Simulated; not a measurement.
What LDA and CCSD(T) cost for CH6AlFOSi

CH6AlFOSi (SMILES C[SiH](O)[AlH][F]) has 11 atoms, and is taken here as neutral and with spin multiplicity 1. A run at the CCSD(T)/def2-TZVPP level (261 basis functions) needed 2.4 min, on 4 threads of an Arm Neoverse V2.

Neighbour distances include: Al–Si 2.47 Å, Si–O 1.66 Å, Al–F 1.66 Å, Si–C 1.87 Å. Single points, run with an electronic-structure code. Each one ran with 4 threads of an Arm Neoverse V2.

Method      Basis                       Energy (hartree)  Correlation energy (hartree)  HOMO–LUMO gap (eV)  Dipole (D)  Wall time  Notes
LDA         def2-TZVPP (261 functions)  −745.15258        –                             3.49                –           1.2 s
revPBE-D4   def2-TZVPP (261 functions)  −748.77280        –                             3.68                –           1.9 s
B97M-V      def2-TZVPP (261 functions)  −748.75354        –                             3.98                –           8.5 s
r²SCAN-D4   def2-TZVPP (261 functions)  −748.78645        –                             4.10                1.08        4.3 s      also forces
HSE06-D4    def2-TZVPP (261 functions)  −748.46015        –                             4.77                –           3.0 s
PBE0-D4     def2-TZVPP (261 functions)  −748.48344        –                             5.53                –           2.9 s
r²SCAN0-D4  def2-TZVPP (261 functions)  −748.75079        –                             5.82                –           4.6 s
B2PLYP      def2-TZVPP (261 functions)  −748.56614        –                             –                   –           5.5 s      13 frozen orbitals
MP2         def2-QZVPP (491 functions)  −747.72229        −0.93862                      –                   –           19 s       13 frozen orbitals
RPA@PBE     def2-TZVPP (261 functions)  −748.11379        −1.42251                      –                   –           5.5 s      13 frozen orbitals
CCSD(T)     def2-TZVPP (261 functions)  −747.69411        −0.93754                      –                   –           2.4 min    13 frozen orbitals

At the same numerical settings on the same kind of machine, B2PLYP/def2-TZVPP took about 4.6 times as long as LDA/def2-TZVPP, RPA@PBE/def2-TZVPP about 4.6 times and CCSD(T)/def2-TZVPP about 120 times. No ratio to LDA/def2-TZVPP is drawn for r²SCAN-D4/def2-TZVPP or MP2/def2-QZVPP, since the runs differ in settings.

The CCSD(T)/def2-TZVPP run was launched with:
    dft run in.yaml --threads 4 --pin off --events-out ev --progress --plain --max-ram 10444MiB

Times are wall-clock times, each measured once on a host shared with other jobs, which makes it rough. The program was a development build of December 2026, and later builds may differ in speed. Unless noted, its times include a search for a lower state from other starts. Results belong to these settings; their convergence is not shown here.
